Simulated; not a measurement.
# Timings for C4H4FNSi: r²SCAN and PBE0

C4H4FNSi (SMILES N#CCC#C[SiH2]F) has 11 atoms, and is taken here as neutral and with spin multiplicity 3, which need not be its ground state. A run at the PBE0/def2-SVPD level (179 basis functions) finished in 43 s, on 2 threads of an Intel Xeon at 2.7 GHz. Every run below took under a minute.

Neighbour distances include: Si–F 1.63 Å, Si–C 1.83 Å, C–N 1.16 Å, C–C 1.22 to 1.47 Å. Single point, run with an electronic-structure code. Settings: def2-SVPD (179 functions); unrestricted. PBE0 took 43 s on 2 threads of an Intel Xeon at 2.7 GHz. Result: energy −597.93823 hartree.

Another geometry was used too. Neighbour distances include: Si–F 1.61 Å, Si–C 1.85 Å, C–N 1.14 Å, C–C 1.20 to 1.45 Å. Single point, run with an electronic-structure code. Settings: def2-SVP (122 functions); unrestricted; no search from other starts. r²SCAN-D4 took 5.7 s on 2 threads of an Intel Xeon at 2.7 GHz. Result: energy −598.18837 hartree.

The PBE0/def2-SVPD run was launched with `dft run input.yaml --threads 2 --pin off --max-ram 4350MiB --events-out events.jsonl --progress --plain --runs-dir runs`.

Each time is the wall time of a single run on a shared host, where other jobs can slow it. The times of the program are those of a development build of December 2026. Unless noted, its times include a search for a lower state from other starts. The results hold for the settings shown, and need not be converged.
